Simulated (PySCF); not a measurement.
# How long does CCSD(T) take for NbHSCl4?

NbHSCl4 has 7 atoms, and is taken here as neutral and with spin multiplicity 1. A run at the CCSD(T)/def2-SVP level (126 basis functions) finished in 2.3 min in PySCF, on 2 threads of an Intel Xeon 6975P-C (Granite Rapids).

Neighbour distances: Nb–Cl 2.26 to 2.31 Å, Nb–S 2.37 Å, S–H 1.34 Å. Single points, run with PySCF 2.14.0. Settings: density fitting; core potential. Hardware for each run: 2 threads of an Intel Xeon 6975P-C (Granite Rapids).

| Method | Basis | Energy (hartree) | Correlation energy (hartree) | HOMO–LUMO gap (eV) | Dipole (D) | Wall time | Notes |
| --- | --- | --- | --- | --- | --- | --- | --- |
| PBE-D4 | def2-TZVPP (280 functions) | −2296.05298 | – | 2.35 | 0.61 | 28 s |  |
| SVWN5 | def2-TZVPP (280 functions) | −2289.56084 | – | 2.29 | 0.65 | 23 s |  |
| r²SCAN-D4 | def2-TZVPP (280 functions) | −2296.82884 | – | 2.66 | 0.66 | 42 s |  |
| B3LYP-D4 | def2-TZVPP (280 functions) | −2297.03530 | – | 3.80 | 0.65 | 19 s |  |
| PBE0-D4 | def2-TZVPP (280 functions) | −2296.17802 | – | 4.20 | 0.67 | 19 s |  |
| ωB97M-V | def2-TZVPP (280 functions) | −2296.71403 | – | 8.30 | 0.67 | 93 s |  |
| PBE-QIDH | def2-TZVPP (280 functions) | −2295.69071 | – | – | – | 25 s | 25 frozen orbitals |
| MP2 | def2-TZVPP (280 functions) | −2294.21552 | −1.42645 | – | – | 8.1 s | 25 frozen orbitals |
| CCSD(T) | def2-SVP (126 functions) | −2293.08480 | −1.08604 | – | – | 2.3 min | 25 frozen orbitals |

With matching settings and hardware, ωB97M-V/def2-TZVPP took about 3.3 times as long as PBE-D4/def2-TZVPP, PBE-QIDH/def2-TZVPP about 0.90 times and MP2/def2-TZVPP about 0.29 times. A ratio under one can come from fewer iterations or a quieter host. No ratio to PBE-D4/def2-TZVPP is drawn for CCSD(T)/def2-SVP, since the runs differ in settings.

The CCSD(T)/def2-SVP run was launched with `python input.py`.

Times are wall-clock times, each measured once on a shared host, where other jobs can slow it. Results belong to these settings; their convergence is not shown here.
